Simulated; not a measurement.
# What PBE and CCSD(T) cost for B4N3

B4N3 has 7 atoms, and is taken here as neutral and with spin multiplicity 2. A run at the CCSD(T)/def2-SVP level (98 basis functions) finished in 6.0 s, on 4 threads of an AMD EPYC 9R45 (Zen 5), building on an earlier run. Every run below took under ten seconds.

Neighbour distances: B–N 1.35 to 1.39 Å, B–B 1.60 to 1.97 Å. Single points, computed with an electronic-structure code. Settings: unrestricted; no search from other starts. Hardware for each run: 4 threads of an AMD EPYC 9R45 (Zen 5).

| Method | Basis | Energy (hartree) | Correlation energy (hartree) | Dipole (D) | Wall time | Notes |
| --- | --- | --- | --- | --- | --- | --- |
| PBE-D4 | def2-TZVP (217 functions) | −263.44251 | – | – | 1.3 s | started from an earlier run |
| B97M-V | def2-TZVP (217 functions) | −263.79748 | – | – | 3.3 s | started from an earlier run |
| r²SCAN-D4 | def2-TZVP (217 functions) | −263.62393 | – | – | 2.3 s | started from an earlier run |
| HF | 6-31G (63 functions) | −261.91533 | – | – | 0.25 s |  |
| PBE0-D4 | def2-TZVP (217 functions) | −263.44560 | – | 1.48 | 2.0 s | started from an earlier run; also forces |
| r²SCAN0-D4 | def2-TZVP (217 functions) | −263.58362 | – | – | 2.5 s | started from an earlier run |
| ωB97M-V | def2-TZVP (217 functions) | −263.69628 | – | – | 3.9 s | started from an earlier run |
| MP2 | def2-TZVP (217 functions) | −263.10854 | −0.92608 | – | 1.6 s | 7 frozen orbitals; started from an earlier run |
| RPA@PBE | def2-TZVP (217 functions) | −263.56045 | −1.45046 | – | 2.4 s | 7 frozen orbitals; started from an earlier run |
| CCSD(T) | def2-SVP (98 functions) | −262.71670 | −0.82966 | – | 6.0 s | 7 frozen orbitals; started from an earlier run |

No ratio to PBE-D4/def2-TZVP is drawn for the higher levels, because of different settings or a start from an earlier run.

The CCSD(T)/def2-SVP run was launched with `dft run in.yaml --threads 4 --pin off --events-out ev --progress --plain --max-ram 4787MiB`.

Each time is the wall time of a single run on a shared host, where other jobs can slow it. The times of the program are those of a development build of December 2026. The results hold for the settings shown, and need not be converged.
